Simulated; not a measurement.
# How long does HSE06 take for RuSi17N24?

The system is a supercell of composition RuSi17N24 with a charge of −1 per cell. A run at the HSE06 level (42 atoms, 1×1×1 shifted k mesh) finished in 36 s, on 8 threads of an Intel Xeon 6975P-C (Granite Rapids), building on an earlier run. Every run below took under a minute.

Cell: 42 atoms, edges of 7.663, 7.663 and 8.778 Å, angles of 90°, 90° and 120°, 10.63 Å³ per atom. Single points with forces, computed with an electronic-structure code. Settings: spin-polarised; total moment held. Hardware for each run: 8 threads of an Intel Xeon 6975P-C (Granite Rapids).
- PBE (plane waves to 420 eV with PAW (an earlier set); 2×2×2 shifted mesh; started from an earlier run; also populations, field gradients and analysis of states): 9.9 s; gap 0.68 eV, largest force 0.178 eV/Å, net moment 1.00 μB
- r²SCAN (plane waves to 500 eV with PAW (an earlier set); 1×1×1 shifted mesh): 9.4 s; gap 1.13 eV, largest force 0.378 eV/Å, net moment 1.00 μB
- HSE06 (plane waves to 420 eV with PAW (an earlier set); 1×1×1 shifted mesh; started from an earlier run; also populations, field gradients and analysis of states): 36 s; gap 2.32 eV, largest force 0.303 eV/Å, net moment 1.00 μB

No ratio to PBE is drawn for r²SCAN or HSE06, since the runs differ in settings.

The HSE06 run was launched with `dft run input.yaml --threads 8 --pin off --max-ram 18841MiB --backend cpu --events-out ev --progress --plain --runs-dir out`.

Times are wall-clock times, each measured once on a shared host, where other jobs can slow it. The program was a development build of December 2026, and later builds may differ in speed. With spin, its times can include a search for a lower state. Gaps lie between the cell's highest filled and lowest empty level on the k mesh. The 1×1×1 mesh is coarse, and a denser one would cost more. Results belong to these settings; their convergence is not shown here.
